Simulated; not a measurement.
Timings for Sr3B2: PBE and r²SCAN

The system is a crystal of composition Sr3B2. A run at the r²SCAN level (5 atoms, 8×8×6 k mesh) took 11 s, on 1 thread of an Intel Xeon 6975P-C (Granite Rapids).

Starting cell: 5 atoms, space group P4mm, edges of 4.458, 4.458 and 5.257 Å, angles of 90°, 20.89 Å³ per atom. Relaxation of cell and atoms, run with an electronic-structure code. Settings: plane waves to 420 eV with PAW; a 4×4×3 k mesh; no spin polarisation. PBE took 11 s on 1 thread of an Intel Xeon 6975P-C (Granite Rapids). Result: relaxed volume 26.58 Å³/atom, no gap.

Another cell: 5 atoms, space group P4/mmm, edges of 4.756, 4.756 and 5.918 Å, angles of 90°, 26.77 Å³ per atom. Single point with forces and stress, run with an electronic-structure code. Settings: plane waves to 500 eV with PAW; an 8×8×6 k mesh; no spin polarisation. r²SCAN took 11 s on 1 thread of an Intel Xeon 6975P-C (Granite Rapids). Result: no gap, pressure −0.2 GPa, largest force 0.233 eV/Å.

The r²SCAN run was launched with:
    dft run input.yaml --threads 1 --pin off --max-ram 2560MiB --backend cpu --events-out ev --progress --plain --runs-dir out

Each time is the wall time of a single run on a shared host, where other jobs can slow it. The times of the program are those of a development build of December 2026. Results belong to these settings; their convergence is not shown here.
